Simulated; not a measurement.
Timings for C46H30S12Si2: PBE, MP2 and more

C46H30S12Si2 (SMILES C[Si](C)(C)C#Cc1cc2sc(-c3cc4sc(-c5cc6sc(-c7cc8sc(-c9cc%10sc(-c%11cc%12sc(C#C[Si](C)(C)C)cc%12s%11)cc%10s9)cc8s7)cc6s5)cc4s3)cc2s1) has 90 atoms, and is taken here as neutral and with spin multiplicity 1. A run at the MP2/def2-SVP level (1046 basis functions) took 46 s, on one NVIDIA H100 GPU and 11 threads of an AMD EPYC 7R13 (Zen 3), building on an earlier run. Every run below took under a minute.

Neighbour distances: C–S 1.73 to 1.77 Å, Si–C 1.84 to 1.88 Å, C–C 1.23 to 1.44 Å, C–H 1.09 to 1.10 Å. Single points, run with an electronic-structure code. Settings: no search from other starts. Each run used one NVIDIA H100 GPU and 11 threads of an AMD EPYC 7R13 (Zen 3).

Method     Basis                       Energy (hartree)  Correlation energy (hartree)  HOMO–LUMO gap (eV)  Wall time  Notes
PBE-D4     def2-TZVP (2124 functions)  −7124.70311       –                             1.32                14 s       density fitting; started from an earlier run
r²SCAN-D4  def2-SVP (1046 functions)   −7124.00607       –                             1.45                12 s       density fitting; started from an earlier run
HF         STO-3G (386 functions)      −7027.55574       –                             7.22                4.0 s
PBE0-D4    def2-TZVP (2124 functions)  −7125.21969       –                             2.45                21 s       density fitting; started from an earlier run
MP2        def2-SVP (1046 functions)   −7112.27986       −7.81061                      –                   46 s       116 frozen orbitals; started from an earlier run

No ratio to PBE-D4/def2-TZVP is drawn for r²SCAN-D4/def2-SVP, PBE0-D4/def2-TZVP or MP2/def2-SVP, because of different settings or a start from an earlier run.

The MP2/def2-SVP run was launched with:
    dft run in.yaml --threads 11 --pin off --events-out ev --progress --plain --max-ram 174080MiB --backend cuda --devices 0, --max-vram 75GiB

Each time is the wall time of a single run on a shared host, where other jobs can slow it. The program was a development build of December 2026, and later builds may differ in speed. Results belong to these settings; their convergence is not shown here.
